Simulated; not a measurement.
# TaIrTe4: results and run times by method

The system is a periodic cell of composition TaIrTe4. A run at the r²SCAN level (24 atoms, 10×4×4 k mesh) needed 18 min, on 8 threads of an Intel Xeon Platinum 8488C (Sapphire Rapids).

Cell: 24 atoms, space group Pmn2_1, edges of 3.762, 12.423 and 13.209 Å, angles of 90°, 25.72 Å³ per atom. Single points with forces, stress, bands on a path, DOS, populations and fields on a grid, computed with an electronic-structure code. Settings: a 10×4×4 k mesh; no spin polarisation. Each one ran with 8 threads of an Intel Xeon Platinum 8488C (Sapphire Rapids).
- PBEsol (plane waves to 420 eV with PAW): 12 min; no gap, pressure 0.0 GPa, largest force 0.004 eV/Å
- r²SCAN (plane waves to 500 eV with PAW): 18 min; no gap, pressure 3.0 GPa, largest force 0.175 eV/Å

No ratio is drawn from the two times, since the runs differ in settings.

The r²SCAN run was launched with `dft run input.yaml --threads 8 --pin off --max-ram 22528MiB --backend cpu --events-out ev --progress --plain --runs-dir out`.

Times are wall-clock times, each measured once on a shared host, where other jobs can slow it. The program was a development build of December 2026, and later builds may differ in speed. The results hold for the settings shown, and need not be converged.
